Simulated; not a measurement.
# BeCdO2 at 2 levels of theory: results, times and hardware

The system is a crystal of composition BeCdO2. A run at the r²SCAN level (16 atoms, 6×6×4 k mesh) took 64 s, on 1 thread of an Intel Xeon at 2.7 GHz. Every run below took under five minutes.

Cell: 16 atoms, space group P4_12_12, edges of 5.211, 5.211 and 6.500 Å, angles of 90°, 11.03 Å³ per atom. Single points with forces and stress, computed with an electronic-structure code. Settings: no spin polarisation. Hardware for each run: 1 thread of an Intel Xeon at 2.7 GHz.

| Method | Basis | k mesh | Gap (eV) | Pressure (GPa) | Largest force (eV/Å) | Wall time |
| --- | --- | --- | --- | --- | --- | --- |
| PBE | PAW, 420 eV | 4×4×2 | 1.40 | 0.0 | 0.009 | 11 s |
| r²SCAN | PAW, 500 eV | 6×6×4 | 1.79 | −4.6 | 0.105 | 64 s |

No cost ratio is given, since the runs differ in settings.

The r²SCAN run was launched with `dft run input.yaml --threads 1 --pin off --max-ram 2560MiB --backend cpu --events-out ev --progress --plain --runs-dir out`.

Times are wall-clock times, each measured once on a shared host, where other jobs can slow it. The program was a development build of December 2026, and later builds may differ in speed. Gaps are read on the k mesh, which can miss the band edges. The results hold for the settings shown, and need not be converged.
